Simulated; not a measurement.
# BaZnBO3F at 3 levels of theory: results, times and hardware

The system is a crystal of composition BaZnBO3F. A run at the HSE06 level (7 atoms, 6×6×2 k mesh) needed 2.6 min, on 2 threads of an Intel Xeon Platinum 8488C (Sapphire Rapids).

Cell: 7 atoms, space group P-6, edges of 5.039, 5.039 and 4.274 Å, angles of 90°, 90° and 120°, 13.43 Å³ per atom. Single points with forces, stress, DOS, Bader charges, populations and fields on a grid, computed with an electronic-structure code. Settings: plane waves to 420 eV with PAW (an earlier set); no spin polarisation. Hardware for each run: 2 threads of an Intel Xeon Platinum 8488C (Sapphire Rapids).

| Method | k mesh | Gap (eV) | Pressure (GPa) | Largest force (eV/Å) | Wall time | Notes |
| --- | --- | --- | --- | --- | --- | --- |
| PBEsol | 6×6×8 | 3.72 | 0.0 | 0.000 | 38 s | also bands on a path |
| HSE06 | 6×6×2 | 5.52 | 1.0 | 0.510 | 2.6 min | also bands on a path |
| PBE0 | 6×6×2 | 6.27 | 0.9 | 0.504 | 74 s |  |

No ratio to PBEsol is drawn for HSE06 or PBE0, since the runs differ in settings.

The HSE06 run was launched with `dft run input.yaml --threads 2 --pin off --max-ram 5632MiB --backend cpu --events-out ev --progress --plain --runs-dir out`.

Each time is the wall time of a single run on a shared host, where other jobs can slow it. The times of the program are those of a development build of December 2026. Gaps are read on the k mesh, which can miss the band edges. The 6×6×2 mesh is coarse, and a denser one would cost more. The results hold for the settings shown, and need not be converged.
